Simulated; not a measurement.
# The cost of calculations on C4H9NSi

C4H9NSi (SMILES C#C[SiH](C)CN) has 15 atoms, and is taken here as neutral and with spin multiplicity 1. A run at the CCSD(T)/def2-SVP level (133 basis functions) finished in 22 s, on 2 threads of an Intel Xeon Platinum 8259CL (Cascade Lake).

Neighbour distances include: Si–C 1.85 to 1.91 Å, C–N 1.47 Å, C–C 1.22 Å, Si–H 1.50 Å. Single points, run with an electronic-structure code. Each run used 2 threads of an Intel Xeon Platinum 8259CL (Cascade Lake).
- MP2 (def2-TZVPP, 323 functions; 10 frozen orbitals): 14 s; energy −501.13147 hartree, correlation energy −0.99222 hartree
- CCSD(T) (def2-SVP, 133 functions; 10 frozen orbitals): 22 s; energy −500.69582 hartree, correlation energy −0.90109 hartree

No ratio is drawn from the two times, since the runs differ in settings.

Another geometry was used too. Neighbour distances include: Si–C 1.86 to 1.91 Å, C–N 1.46 Å, C–C 1.20 Å, Si–H 1.48 Å. Single point, run with an electronic-structure code. Settings: def2-SVP (133 functions); no search from other starts. r²SCAN-D4 took 2.9 s on 2 threads of an Intel Xeon Platinum 8259CL (Cascade Lake). Result: energy −501.62105 hartree, HOMO–LUMO gap 5.12 eV.

The CCSD(T)/def2-SVP run was launched with `dft run input.yaml --threads 2 --pin off --max-ram 5220MiB --events-out events.jsonl --progress --plain --runs-dir runs`.

Each time is the wall time of a single run on a shared host, where other jobs can slow it. The program was a development build of December 2026, and later builds may differ in speed. Unless noted, its times include a search for a lower state from other starts. The results hold for the settings shown, and need not be converged.
